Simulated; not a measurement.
How long does r²SCAN take for ScSb?

The system is a crystal of composition ScSb. A relaxation of cell and atoms at the r²SCAN level (2 atoms, 16×16×16 k mesh) took 61 s, on 1 thread of an Arm Neoverse V2. Every run below took under five minutes.

Starting cell: 2 atoms, space group Fm-3m, edges of 4.166 Å, angles of 60°, 25.56 Å³ per atom. Relaxations of cell and atoms, computed with an electronic-structure code. Settings: a 16×16×16 k mesh; no spin polarisation. Hardware for each run: 1 thread of an Arm Neoverse V2.

Method  Basis        Relaxed volume (Å³/atom)  Gap (eV)  Wall time
PBE     PAW, 420 eV  25.50                     none      21 s
r²SCAN  PAW, 500 eV  25.45                     none      61 s

No ratio is drawn from the two times, since the runs differ in settings.

The r²SCAN run was launched with:
    dft run input.yaml --threads 1 --pin off --max-ram 2560MiB --backend cpu --events-out ev --progress --plain --runs-dir out

Each time is the wall time of a single run on a host shared with other jobs, which makes it rough. The times of the program are those of a development build of December 2026. Results belong to these settings; their convergence is not shown here.
